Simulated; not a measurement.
# How long does PBE0 take for Ge4O6Cl4?

Ge4O6Cl4 has 14 atoms, and is taken here with a charge of +1 and with spin multiplicity 2. A run at the PBE0-D4/def2-SVP level (284 basis functions) needed 4.4 min, on 4 threads of an Arm Neoverse V1. Every run below took under five minutes.

Neighbour distances: Ge–Ge 3.00 Å, Ge–Cl 2.10 Å, Ge–O 1.78 Å. Single points, computed with an electronic-structure code. Settings: def2-SVP (284 functions); unrestricted; no search from other starts. Each run used 4 threads of an Arm Neoverse V1.
- PBE-D4 (started from an earlier run): 1.7 min; energy −10595.86994 hartree
- PBE0-D4: 4.4 min; energy −10596.17470 hartree

No ratio is drawn from the two times, since the runs differ in settings.

The PBE0-D4 run was launched with `dft run in.yaml --threads 4 --pin off --events-out ev --progress --plain --max-ram 6963MiB`.

Times are wall-clock times, each measured once on a shared host, where other jobs can slow it. The program was a development build of December 2026, and later builds may differ in speed. Results belong to these settings; their convergence is not shown here.
